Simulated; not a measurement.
# What r²SCAN and CCSD(T) cost for CH3CuFGa

CH3CuFGa (SMILES [CH3][Ga]([F])[Cu]) has 7 atoms, and is taken here as neutral and with spin multiplicity 1. A run at the CCSD(T)/def2-SVP level (106 basis functions) finished in 23 s, on 2 threads of an Arm Neoverse V1. Every run below took under a minute.

Neighbour distances: Cu–Ga 2.29 Å, Ga–F 1.79 Å, Ga–C 1.99 Å, C–H 1.10 Å. Single points, run with an electronic-structure code. Hardware for each run: 2 threads of an Arm Neoverse V1.
- PBE0 (def2-TZVPD, 206 functions; also forces): 11 s; energy −3704.61273 hartree, HOMO–LUMO gap 4.50 eV, dipole 4.11 D
- MP2 (def2-TZVPP, 216 functions; 16 frozen orbitals): 8.7 s; energy −3702.86832 hartree, correlation energy −1.51966 hartree
- CCSD(T) (def2-SVP, 106 functions; 16 frozen orbitals): 23 s; energy −3701.62892 hartree, correlation energy −0.93192 hartree

No ratio to PBE0/def2-TZVPD is drawn for MP2/def2-TZVPP or CCSD(T)/def2-SVP, since the runs differ in settings.

Another geometry was used too. Neighbour distances: Cu–Ga 2.27 Å, Ga–F 1.80 Å, Ga–C 2.06 Å, C–H 1.09 to 1.10 Å. Single point, computed with an electronic-structure code. Settings: def2-SVP (106 functions); no search from other starts. r²SCAN-D4 took 2.8 s on 2 threads of an Arm Neoverse V1. Result: energy −3704.49745 hartree.

The CCSD(T)/def2-SVP run was launched with `dft run input.yaml --threads 2 --pin off --max-ram 4350MiB --events-out events.jsonl --progress --plain --runs-dir runs`.

Each time is the wall time of a single run on a shared host, where other jobs can slow it. The program was a development build of December 2026, and later builds may differ in speed. Unless noted, its times include a search for a lower state from other starts. Results belong to these settings; their convergence is not shown here.
